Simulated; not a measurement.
# Si31C at 4 levels of theory: results, times and hardware

The system is a supercell of composition Si31C with a charge of +1 per cell. A run at the HSE06 level (32 atoms, 1×1×1 shifted k mesh) finished in 23 s, on one NVIDIA H100 GPU and 2 threads of an AMD EPYC 7R13 (Zen 3), building on an earlier run. Every run below took under a minute.

Cell: 32 atoms, edges of 9.474 Å, angles of 109.5°, 20.46 Å³ per atom. Single points with forces, run with an electronic-structure code. Settings: a 1×1×1 shifted k mesh; spin-polarised; total moment held. Hardware for each run: one NVIDIA H100 GPU and 2 threads of an AMD EPYC 7R13 (Zen 3).

| Method | Basis | Gap (eV) | Largest force (eV/Å) | Net moment (μB) | Wall time | Notes |
| --- | --- | --- | --- | --- | --- | --- |
| LDA | PAW (an earlier set), 420 eV | 0.05 | 0.105 | 1.00 | 3.1 s |  |
| PBE | PAW (an earlier set), 550 eV | 0.06 | 0.008 | 1.00 | 3.0 s |  |
| r²SCAN | PAW (an earlier set), 500 eV | 0.09 | 0.038 | 1.00 | 2.6 s |  |
| HSE06 | PAW (an earlier set), 420 eV | – | 0.059 | – | 23 s | started from an earlier run; also populations, field gradients and analysis of states |

No ratio to PBE is drawn for r²SCAN or HSE06, since the runs differ in settings. At one k point in this cell, the results of HSE06 may be off.

Times are wall-clock times, each measured once on a host shared with other jobs, which makes it rough. Other jobs may have used the GPU too. The program was a development build of December 2026, and later builds may differ in speed. With spin, its times can include a search for a lower state. Gaps lie between the cell's highest filled and lowest empty level on the k mesh. The 1×1×1 mesh is coarse, and a denser one would cost more. The results hold for the settings shown, and need not be converged.
